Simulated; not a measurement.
# The cost of calculations on CH2NaO

CH2NaO has 5 atoms, and is taken here with a charge of −1 and with spin multiplicity 1. A run at the CCSD(T)/def2-TZVPPD level (146 basis functions) took 15 s, on 2 threads of an Intel Xeon Platinum 8259CL (Cascade Lake). Every run below took under a minute.

Neighbour distances: C–O 1.14 Å, Na–H 2.05 to 2.07 Å. No bond of normal length joins CO and NaH2, which come within 2.33 Å. Single points, computed with an electronic-structure code. Settings: def2-TZVPPD (146 functions). Hardware for each run: 2 threads of an Intel Xeon Platinum 8259CL (Cascade Lake).

| Method | Energy (hartree) | Correlation energy (hartree) | HOMO–LUMO gap (eV) | Wall time | Notes |
| --- | --- | --- | --- | --- | --- |
| PBE-D4 | −276.57048 | – | – | 1.4 s |  |
| r²SCAN-D4 | −276.71921 | – | – | 2.2 s |  |
| B3LYP-D4 | −276.84521 | – | – | 2.3 s |  |
| PBE0-D4 | −276.57821 | – | 3.35 | 1.6 s |  |
| ωB97M-V | −276.76490 | – | – | 5.5 s |  |
| CCSD(T) | −276.35351 | −0.62336 | – | 15 s | 3 frozen orbitals |

At the same numerical settings on the same kind of machine, r²SCAN-D4 took about 1.6 times as long as PBE-D4, ωB97M-V about 4.1 times and CCSD(T) about 11 times.

The CCSD(T) run was launched with `dft run in.yaml --threads 2 --pin off --events-out ev --progress --plain --max-ram 4352MiB`.

Times are wall-clock times, each measured once on a shared host, where other jobs can slow it. The program was a development build of December 2026, and later builds may differ in speed. Unless noted, its times include a search for a lower state from other starts. The results hold for the settings shown, and need not be converged.
